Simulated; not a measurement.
# Timings for PbF2: PBE, HSE06 and more

The system is a crystal of composition PbF2. A run at the HSE06 level (3 atoms, 6×6×6 k mesh) needed 37 s, on 2 threads of an Arm Neoverse V1. Every run below took under a minute.

Cell: 3 atoms, space group Fm-3m, edges of 4.244 Å, angles of 60°, 18.01 Å³ per atom. Single points with forces, stress, populations and fields on a grid, computed with an electronic-structure code. Settings: no spin polarisation. Hardware for each run: 2 threads of an Arm Neoverse V1.

| Method | Basis | k mesh | Gap (eV) | Pressure (GPa) | Wall time | Notes |
| --- | --- | --- | --- | --- | --- | --- |
| PBE | PAW, 420 eV | 10×10×10 | 4.43 | 0.0 | 21 s | also bands on a path, DOS and Bader charges |
| r²SCAN | PAW, 500 eV | 10×10×10 | 4.95 | −2.8 | 12 s |  |
| HSE06 | PAW, 420 eV | 6×6×6 | 5.79 | −1.6 | 37 s |  |

No ratio to PBE is drawn for r²SCAN or HSE06, since the runs differ in settings.

Starting cell: 3 atoms, space group Fm-3m, edges of 4.172 Å, angles of 60°, 17.10 Å³ per atom. Relaxation of cell and atoms, run with an electronic-structure code. Further output: fields on a grid. Settings: plane waves to 500 eV with PAW; an 8×8×8 k mesh; no spin polarisation. r²SCAN+rVV10 took 13 s on 2 threads of an Intel Xeon 6975P-C (Granite Rapids). Result: relaxed volume 17.05 Å³/atom, gap 4.88 eV.

The HSE06 run was launched with `dft run input.yaml --threads 2 --pin off --max-ram 2662MiB --backend cpu --events-out ev --progress --plain --runs-dir out`.

Times are wall-clock times, each measured once on a host shared with other jobs, which makes it rough. The program was a development build of December 2026, and later builds may differ in speed. Gaps are read on the k mesh, which can miss the band edges. The results hold for the settings shown, and need not be converged.
